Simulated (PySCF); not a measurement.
Si2Se2F4 at 2 levels of theory: results, times and hardware

Si2Se2F4 has 8 atoms, and is taken here as neutral and with spin multiplicity 1. An NMR calculation at the PBE0/pcSseg-1 level (198 basis functions) needed 57 s in PySCF, on 1 thread of an Intel Xeon Platinum 8259CL (Cascade Lake). Every run below took under a minute.

Neighbour distances: Si–Se 2.26 Å, Si–F 1.61 Å. NMR calculations, computed with PySCF 2.14.0 (with in-house routines). Settings: pcSseg-1 (198 functions); density fitting. Each one ran with 1 thread of an Intel Xeon Platinum 8259CL (Cascade Lake).

Method   HOMO–LUMO gap (eV)  Wall time  Notes
PBE0     6.41                57 s       also field gradients and fields on a grid
ωB97X-D  9.95                57 s

No cost ratio is given, since the runs differ in settings.

Each time is the wall time of a single run on a shared host, where other jobs can slow it. The results hold for the settings shown, and need not be converged.
